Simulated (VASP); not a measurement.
# What PBE and r²SCAN cost for Li3Ac

The system is a crystal of composition Li3Ac. A run at the r²SCAN level (4 atoms, 10×10×10 k mesh) took 37 min in VASP, with 1 MPI rank on an Intel Xeon (Emerald Rapids).

Cell: 4 atoms, space group I4/mmm, edges of 5.958 Å, angles of 132.8°, 132.8° and 68.9°, 27.92 Å³ per atom. Single points with forces and stress, run with VASP 6.6.1. Settings: a 10×10×10 k mesh; no spin polarisation.
- LDA (plane waves to 750 eV with PAW (Ac, Li_sv)): 8.2 min with 1 MPI rank on an Intel Xeon; no gap, pressure −1.5 GPa
- PBE (plane waves to 750 eV with PAW (Ac, Li_sv)): 7.7 min with 1 MPI rank on an Intel Xeon; no gap, pressure −0.1 GPa
- r²SCAN (plane waves to 830 eV with PAW (Ac, Li_sv); also fields on a grid): 37 min with 1 MPI rank on an Intel Xeon (Emerald Rapids); no gap, pressure 0.2 GPa

No ratio to PBE is drawn for r²SCAN, since the runs differ in hardware and settings. The time of r²SCAN includes a first step with PBE, which took 4.4 min.

Each step of the r²SCAN run was launched with `mpirun -np 1 vasp_std > vasp.out`.

Each time is the wall time of a single run on a host shared with other jobs, which makes it rough. The results hold for the settings shown, and need not be converged.
